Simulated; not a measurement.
# The cost of calculations on KZrCl3

The system is a crystal of composition KZrCl3. A run at the r²SCAN level (5 atoms, 8×8×8 k mesh) took 74 s, on 1 thread of an Arm Neoverse V2.

Cell: 5 atoms, space group Pm-3m, edges of 5.121 Å, angles of 90°, 26.86 Å³ per atom. Single points with forces, stress, bands on a path, DOS, Bader charges and populations, run with an electronic-structure code. Settings: an 8×8×8 k mesh; no spin polarisation. Hardware for each run: 1 thread of an Arm Neoverse V2.

| Method | Basis | Gap (eV) | Pressure (GPa) | Wall time |
| --- | --- | --- | --- | --- |
| PBE | PAW, 420 eV | none | 0.0 | 48 s |
| r²SCAN | PAW, 500 eV | none | −0.7 | 74 s |

No cost ratio is given, since the runs differ in settings.

The r²SCAN run was launched with `dft run input.yaml --threads 1 --pin off --max-ram 2048MiB --backend cpu --events-out ev --progress --plain --runs-dir out`.

Each time is the wall time of a single run on a shared host, where other jobs can slow it. The program was a development build of December 2026, and later builds may differ in speed. The results hold for the settings shown, and need not be converged.
